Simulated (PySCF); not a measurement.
# The cost of calculations on C5H8FNO

C5H8FNO (SMILES [H]N=C1C(F)CC1OC) has 16 atoms, and is taken here as neutral and with spin multiplicity 1. An NMR calculation at the PBE0/pcSseg-1 level (176 basis functions) finished in 40 s in PySCF, on 1 thread of an Arm Neoverse N1. Every run below took under a minute.

Neighbour distances include: C–F 1.37 Å, C–O 1.40 to 1.41 Å, C–N 1.24 Å, C–C 1.51 to 1.55 Å. NMR calculations, run with PySCF 2.14.0 (with in-house routines). Settings: pcSseg-1 (176 functions); density fitting. Each one ran with 1 thread of an Arm Neoverse N1.

| Method | Mean C shielding (ppm) | Mean H shielding (ppm) | HOMO–LUMO gap (eV) | Wall time | Notes |
| --- | --- | --- | --- | --- | --- |
| PW91 | 90.4 | 27.10 | 4.09 | 52 s |  |
| PBE0 | 98.0 | 27.23 | 6.67 | 40 s | also field gradients |

No cost ratio is given, since the runs differ in settings.

Times are wall-clock times, each measured once on a shared host, where other jobs can slow it. Results belong to these settings; their convergence is not shown here.
